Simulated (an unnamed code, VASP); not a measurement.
# The cost of calculations on SrAsBr5

The system is a crystal of composition SrAsBr5. A relaxation of cell and atoms at the r²SCAN+rVV10 level (7 atoms, 6×6×6 k mesh) needed 4.1 min in the unnamed code, on 4 threads of an AMD EPYC (Zen 3).

Starting cell: 7 atoms, space group Immm, edges of 7.760 Å, angles of 139.4°, 106.8° and 87.2°, 40.00 Å³ per atom. Relaxation of cell and atoms, run with the unnamed code. Further output: fields on a grid. Settings: plane waves to 500 eV with PAW; a 6×6×6 k mesh; no spin polarisation. r²SCAN+rVV10 took 4.1 min on 4 threads of an AMD EPYC (Zen 3). Result: relaxed volume 40.36 Å³/atom, gap 0.83 eV.

The cell is the same as at the start above. Single point with forces, stress and fields on a grid, computed with VASP 6.6.1. Settings: plane waves to 500 eV with PAW (As, Br, Sr_sv); a 6×6×6 k mesh; no spin polarisation; PBEsol. Result: gap 0.70 eV, pressure 0.1 GPa, largest force 0.011 eV/Å.

The r²SCAN+rVV10 run was launched with `dft run input.yaml --threads 4 --pin off --max-ram 4608MiB --backend cpu --events-out ev --progress --plain --runs-dir out`.

Times are wall-clock times, each measured once on a shared host, where other jobs can slow it. The times of the unnamed code are those of a development build of December 2026. Gaps are read on the k mesh, which can miss the band edges. The results hold for the settings shown, and need not be converged.
